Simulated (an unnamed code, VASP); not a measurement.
What r²SCAN cost for HfZnS3

The system is a crystal of composition HfZnS3. A relaxation of cell and atoms at the r²SCAN+rVV10 level (5 atoms, 6×6×6 k mesh) needed 11 min in VASP, with 1 MPI rank on an Intel Xeon.

Starting cell: 5 atoms, space group Pm-3m, edges of 4.883 Å, angles of 90°, 23.29 Å³ per atom. Relaxation of cell and atoms, computed with VASP 6.6.1. Settings: plane waves to 550 eV with PAW (Hf_pv, S, Zn); a 6×6×6 k mesh; no spin polarisation. r²SCAN+rVV10 took 11 min with 1 MPI rank on an Intel Xeon. Result: relaxed volume 23.45 Å³/atom, no gap.

The time of r²SCAN+rVV10 includes a first relaxation with PBE, which took 2.2 min.

Starting cell: 20 atoms, space group P1, edges of 6.894, 6.914 and 9.694 Å, angles of 90°, 89.9° and 88.7°, 23.10 Å³ per atom. Relaxation of cell and atoms, computed with the unnamed code. Further output: fields on a grid. Settings: plane waves to 420 eV with PAW; a 4×4×2 k mesh; no spin polarisation; PBEsol on one NVIDIA H100 GPU and 2 threads of an AMD EPYC 7R13 (Zen 3). Result: relaxed volume 20.41 Å³/atom, gap 0.87 eV.

Each step of the r²SCAN+rVV10 run was launched with:
    mpirun -np 1 vasp_std > vasp.out

Each time is the wall time of a single run on a host shared with other jobs, which makes it rough. The unnamed code was a development build of December 2026. Gaps are read on the k mesh, which can miss the band edges. The results hold for the settings shown, and need not be converged.
